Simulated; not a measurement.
# The cost of calculations on CsHgF3

The system is a crystal of composition CsHgF3. A run at the HSE06 level (5 atoms, 4×4×4 k mesh) needed 30 s, on 4 threads of an Arm Neoverse N1. Every run below took under a minute.

Cell: 5 atoms, space group Pm-3m, edges of 4.585 Å, angles of 90°, 19.28 Å³ per atom. Single points with forces and stress, run with an electronic-structure code. Settings: no spin polarisation.

| Method | Basis | k mesh | Gap (eV) | Pressure (GPa) | Wall time | Hardware | Notes |
| --- | --- | --- | --- | --- | --- | --- | --- |
| PBE | PAW, 420 eV | 6×6×6 | 0.67 | 3.0 | 2.4 s | 2 threads, Arm Neoverse V1 | also bands on a path |
| r²SCAN | PAW, 500 eV | 4×4×4 | 1.23 | 0.0 | 3.2 s | 4 threads, Arm Neoverse N1 |  |
| HSE06 | PAW, 420 eV | 4×4×4 | 2.43 | 0.9 | 30 s | 4 threads, Arm Neoverse N1 |  |
| HSE06 | PAW, 420 eV | 4×4×4 | 2.43 | 0.9 | 29 s | 1 × NVIDIA H100 + 2 threads, AMD EPYC 7R13 (Zen 3) | also bands on a path and fields on a grid |

No ratio to PBE is drawn for r²SCAN, HSE06 (CPU) or HSE06 (GPU), since the runs differ in hardware and settings.

Starting cell: 5 atoms, space group Pm-3m, edges of 4.594 Å, angles of 90°, 19.39 Å³ per atom. Relaxation of cell and atoms, run with an electronic-structure code. Further output: fields on a grid. Settings: plane waves to 500 eV with PAW; a 6×6×6 k mesh; no spin polarisation. r²SCAN took 49 s on 1 thread of an Intel Xeon at 2.5 GHz (Skylake/Cascade Lake). Result: relaxed volume 19.27 Å³/atom, gap 1.23 eV.

The HSE06 (CPU) run was launched with `dft run input.yaml --threads 4 --pin off --max-ram 4608MiB --backend cpu --events-out ev --progress --plain --runs-dir out`.

Times are wall-clock times, each measured once on a host shared with other jobs, which makes it rough. Other jobs may have used the GPU too. The times of the program are those of a development build of December 2026. Gaps are read on the k mesh, which can miss the band edges. The results hold for the settings shown, and need not be converged.
